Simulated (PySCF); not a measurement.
# C6H13NO at 2 levels of theory: results, times and hardware

C6H13NO (SMILES CCCC(C)C(N)=O) has 21 atoms, and is taken here as neutral and with spin multiplicity 1. An NMR calculation at the PBE0/pcSseg-1 level (201 basis functions) finished in 34 s in PySCF, on 1 thread of an Arm Neoverse V1.

Neighbour distances include: C–O 1.21 Å, C–N 1.36 Å, C–C 1.52 to 1.53 Å, N–H 1.01 Å. TDDFT calculation with polarisability, run with PySCF 2.14.0 (with in-house routines). Settings: def2-SVPD (267 functions); density fitting; continuum solvent, cyclohexane. ωB97X-D (6 singlets) took 70 s on 1 thread of an Arm Neoverse V1. Result: lowest singlet excitation 5.84 eV, HOMO–LUMO gap 11.64 eV.

The geometry is the same as above. NMR calculation, computed with PySCF 2.14.0 (with in-house routines). Settings: pcSseg-1 (201 functions); density fitting; continuum solvent, dimethylsulfoxide. PBE0 took 34 s on 1 thread of an Arm Neoverse V1. Result: mean C shielding 130.1 ppm, mean H shielding 29.46 ppm, HOMO–LUMO gap 8.30 eV.

Times are wall-clock times, each measured once on a host shared with other jobs, which makes it rough. Results belong to these settings; their convergence is not shown here.
